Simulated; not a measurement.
# What HF and r²SCAN cost for CHClFSi2

CHClFSi2 (SMILES F[SiH]C#[Si]Cl) has 6 atoms, and is taken here as neutral and with spin multiplicity 2. A run at the r²SCAN-D4/def2-SVP level (87 basis functions) took 3.6 s, on 2 threads of an Arm Neoverse V2. Every run below took under ten seconds.

Neighbour distances: Si–Cl 2.06 Å, Si–F 1.63 Å, Si–C 1.75 to 1.78 Å, Si–H 1.45 Å. Single points, run with an electronic-structure code. Settings: unrestricted. Each one ran with 2 threads of an Arm Neoverse V2.

| Method | Basis | Energy (hartree) | Wall time | Notes |
| --- | --- | --- | --- | --- |
| r²SCAN-D4 | def2-SVP (87 functions) | −1177.11960 | 3.6 s | no search from other starts |
| HF | STO-3G (38 functions) | −1161.69884 | 0.76 s |  |

No cost ratio is given, since the runs differ in settings. ⟨S²⟩ of the unrestricted determinant reaches 1.38, against 0.75 for a pure spin state.

The r²SCAN-D4/def2-SVP run was launched with `dft run input.yaml --threads 2 --pin off --max-ram 4350MiB --events-out events.jsonl --progress --plain --runs-dir runs`.

Each time is the wall time of a single run on a host shared with other jobs, which makes it rough. The program was a development build of December 2026, and later builds may differ in speed. Unless noted, its times include a search for a lower state from other starts. Results belong to these settings; their convergence is not shown here.
